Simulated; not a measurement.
# What r²SCAN and CCSD(T) cost for ScSiN2H7O

ScSiN2H7O has 12 atoms, and is taken here as neutral and with spin multiplicity 1. A run at the CCSD(T)/def2-SVP level (126 basis functions) needed 28 s, on 2 threads of an Arm Neoverse V2. Every run below took under a minute.

Neighbour distances include: Sc–Si 3.35 Å, Sc–O 1.86 Å, Sc–N 1.97 to 2.01 Å, Si–N 1.73 Å. Single points, computed with an electronic-structure code. Hardware for each run: 2 threads of an Arm Neoverse V2.

| Method | Basis | Energy (hartree) | Correlation energy (hartree) | Wall time | Notes |
| --- | --- | --- | --- | --- | --- |
| MP2 | def2-TZVPP (297 functions) | −1237.90840 | −1.10614 | 11 s | 13 frozen orbitals |
| CCSD(T) | def2-SVP (126 functions) | −1237.29653 | −0.93261 | 28 s | 13 frozen orbitals |

No cost ratio is given, since the runs differ in settings.

Another geometry was used too. Neighbour distances include: Sc–Si 3.43 Å, Sc–O 1.81 Å, Sc–N 2.01 to 2.05 Å, Si–N 1.71 Å. Single point, run with an electronic-structure code. Settings: def2-SVP (126 functions); no search from other starts. r²SCAN-D4 took 3.6 s on 2 threads of an Arm Neoverse V2. Result: energy −1238.80378 hartree, HOMO–LUMO gap 3.71 eV.

The CCSD(T)/def2-SVP run was launched with `dft run input.yaml --threads 2 --pin off --max-ram 6090MiB --events-out events.jsonl --progress --plain --runs-dir runs`.

Times are wall-clock times, each measured once on a host shared with other jobs, which makes it rough. The program was a development build of December 2026, and later builds may differ in speed. Unless noted, its times include a search for a lower state from other starts. The results hold for the settings shown, and need not be converged.
